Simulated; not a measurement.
# How long does r²SCAN take for MgTa2N3?

The system is a crystal of composition MgTa2N3. A run at the r²SCAN level (6 atoms, 10×10×10 k mesh) took 1.8 min, on 4 threads of an Intel Xeon Platinum 8375C (Ice Lake). Every run below took under five minutes.

Cell: 6 atoms, space group Immm, edges of 5.392 Å, angles of 146.7°, 132.6° and 59.2°, 10.48 Å³ per atom. Single points with forces, stress and bands on a path, run with an electronic-structure code. Settings: all-electron LAPW; a 10×10×10 k mesh; no spin polarisation. Each run used 4 threads of an Intel Xeon Platinum 8375C (Ice Lake).

| Method | Gap (eV) | Pressure (GPa) | Largest force (eV/Å) | Wall time |
| --- | --- | --- | --- | --- |
| LDA | none | −15.0 | 0.293 | 87 s |
| PBEsol | none | −8.8 | 0.213 | 84 s |
| r²SCAN | none | −5.8 | 0.096 | 1.8 min |

At the same numerical settings on the same kind of machine, r²SCAN took about 1.2 times as long as LDA.

The r²SCAN run was launched with `dft run input.yaml --threads 4 --pin off --max-ram 12288MiB --backend cpu --events-out ev --progress --plain --runs-dir out`.

Each time is the wall time of a single run on a shared host, where other jobs can slow it. The times of the program are those of a development build of December 2026. Results belong to these settings; their convergence is not shown here.
